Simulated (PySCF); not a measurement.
# Timings for C9H10O: BHandHLYP and PBE0

C9H10O (SMILES COC12C=CC3C=CC1C32) has 20 atoms, and is taken here as neutral and with spin multiplicity 1. An NMR calculation at the PBE0/6-31G* level (160 basis functions) needed 39 s in PySCF, on 1 thread of an Arm Neoverse N1. Every run below took under five minutes.

Neighbour distances: C–O 1.39 to 1.41 Å, C–C 1.33 to 1.56 Å, C–H 1.08 to 1.10 Å. NMR calculations, computed with PySCF 2.14.0 (with in-house routines). Settings: density fitting. Hardware for each run: 1 thread of an Arm Neoverse N1.
- BHandHLYP (pcSseg-1, 220 functions; continuum solvent, benzene): 61 s; mean C shielding 92.6 ppm, mean H shielding 27.62 ppm, HOMO–LUMO gap 8.47 eV
- PBE0 (6-31G*, 160 functions): 39 s; mean C shielding 110.0 ppm, mean H shielding 28.21 ppm, HOMO–LUMO gap 6.55 eV

No ratio is drawn from the two times, since the runs differ in settings.

Times are wall-clock times, each measured once on a shared host, where other jobs can slow it. Results belong to these settings; their convergence is not shown here.
